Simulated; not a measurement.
# The cost of calculations on C5H9BOSi

C5H9BOSi (SMILES COB1C=CC=C1[SiH3]) has 17 atoms, and is taken here as neutral and with spin multiplicity 1. A run at the CCSD(T)/def2-SVP level (161 basis functions) finished in 95 s, on 2 threads of an Arm Neoverse V1. Every run below took under five minutes.

Neighbour distances include: Si–C 1.86 Å, C–O 1.42 Å, B–O 1.35 Å, C–C 1.36 to 1.50 Å. Single points, run with an electronic-structure code. Hardware for each run: 2 threads of an Arm Neoverse V1.
- PBE0 (def2-SVPD, 239 functions; also forces): 15 s; energy −584.74170 hartree, HOMO–LUMO gap 4.19 eV, dipole 0.25 D
- MP2 (def2-TZVPP, 385 functions; 12 frozen orbitals): 28 s; energy −584.43273 hartree, correlation energy −1.25154 hartree
- CCSD(T) (def2-SVP, 161 functions; 12 frozen orbitals): 95 s; energy −583.88787 hartree, correlation energy −1.13571 hartree

No ratio to PBE0/def2-SVPD is drawn for MP2/def2-TZVPP or CCSD(T)/def2-SVP, since the runs differ in settings.

Another geometry was used too. Neighbour distances include: Si–C 1.87 Å, C–O 1.40 Å, B–O 1.32 Å, C–C 1.34 to 1.47 Å. Single point, computed with an electronic-structure code. Settings: def2-SVP (161 functions); no search from other starts. r²SCAN-D4 took 4.5 s on 2 threads of an Arm Neoverse V1. Result: energy −584.99726 hartree, HOMO–LUMO gap 2.60 eV.

The CCSD(T)/def2-SVP run was launched with `dft run input.yaml --threads 2 --pin off --max-ram 5220MiB --events-out events.jsonl --progress --plain --runs-dir runs`.

Times are wall-clock times, each measured once on a shared host, where other jobs can slow it. The times of the program are those of a development build of December 2026. Unless noted, its times include a search for a lower state from other starts. Results belong to these settings; their convergence is not shown here.
